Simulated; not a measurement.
C2H3Te at 6 levels of theory: results, times and hardware

C2H3Te has 6 atoms, and is taken here with a charge of −1 and with spin multiplicity 1. A run at the CCSD(T)/def2-TZVPPD level (184 basis functions) finished in 1.7 min, on 2 threads of an Arm Neoverse V1. Every run below took under five minutes.

Neighbour distances: C–Te 2.10 Å, C–C 1.34 Å, C–H 1.09 Å. Single points, run with an electronic-structure code. Settings: def2-TZVPPD (184 functions); core potential. Each one ran with 2 threads of an Arm Neoverse V1.

Method     Energy (hartree)  Correlation energy (hartree)  HOMO–LUMO gap (eV)  Wall time  Notes
PBE-D4     −345.98698        –                             –                   2.4 s
r²SCAN-D4  −346.15143        –                             –                   5.5 s
B3LYP-D4   −346.20081        –                             –                   3.7 s
PBE0-D4    −346.01114        –                             3.71                3.3 s
ωB97M-V    −346.02686        –                             –                   13 s
CCSD(T)    −345.34316        −0.82346                      –                   1.7 min    6 frozen orbitals

With matching settings and hardware, r²SCAN-D4 took about 2.3 times as long as PBE-D4, ωB97M-V about 5.5 times and CCSD(T) about 43 times.

The CCSD(T) run was launched with:
    dft run in.yaml --threads 2 --pin off --events-out ev --progress --plain --max-ram 4352MiB

Each time is the wall time of a single run on a host shared with other jobs, which makes it rough. The program was a development build of December 2026, and later builds may differ in speed. Unless noted, its times include a search for a lower state from other starts. The results hold for the settings shown, and need not be converged.
